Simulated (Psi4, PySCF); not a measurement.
# C2H3Te: results and run times by method

C2H3Te (SMILES C=C[Te]) has 6 atoms, and is taken here as neutral and with spin multiplicity 4, which need not be its ground state.

Neighbour distances: C–Te 2.07 Å, C–C 1.34 Å, C–H 1.08 to 1.09 Å. Single points, computed with Psi4 1.11. Settings: def2-SVP (69 functions); unrestricted; core potential. Each run used 1 thread of an Intel Xeon 6975P-C (Granite Rapids).
- PBE (also forces): 17 s; energy −345.66383 hartree, dipole 1.81 D
- TPSS: 35 s; energy −345.69609 hartree, dipole 1.55 D

No cost ratio is given, since the runs differ in settings.

The geometry is the same as above. Single point, computed with PySCF 2.14.0. Settings: def2-TZVPD (160 functions); unrestricted; core potential. MP2 (6 frozen orbitals) result: energy −345.07759 hartree, correlation energy −0.71670 hartree.

The MP2/def2-TZVPD run was launched with `OMP_NUM_THREADS=1 python run.py`.

Each time is the wall time of a single run on a shared host, where other jobs can slow it. Results belong to these settings; their convergence is not shown here.
